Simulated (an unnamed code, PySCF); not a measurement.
# What PBE0 cost for AlH3Cl

AlH3Cl has 5 atoms, and is taken here with a charge of −2 and with spin multiplicity 2. A run at the PBE0-D3(BJ)/ma-def2-SVP level (59 basis functions) needed 1.2 s in PySCF, on 1 thread of an Arm Neoverse V1.

Neighbour distances: Al–Cl 2.29 Å, Al–H 1.64 Å. Single points, run with PySCF 2.14.0 (with in-house routines). Settings: ma-def2-SVP (59 functions); unrestricted; density fitting. Each one ran with 1 thread of an Arm Neoverse V1.

| Method | Energy (hartree) | Wall time |
| --- | --- | --- |
| M06-L | −704.17024 | 5.3 s |
| PBE0-D3(BJ) | −703.91104 | 1.2 s |

No cost ratio is given, since the runs differ in settings. The highest filled level lies above zero in at least one run, where the extra charge is then held only by the finite basis.

Another geometry was used too. Neighbour distances: Al–Cl 2.24 Å, Al–H 1.63 Å. Single point, computed with the unnamed code. Settings: cc-pVTZ (110 functions); restricted open-shell; no search from other starts. revPBE-D3(BJ) result: energy −704.19541 hartree.

Each time is the wall time of a single run on a host shared with other jobs, which makes it rough. The unnamed code was a development build of December 2026. Results belong to these settings; their convergence is not shown here.
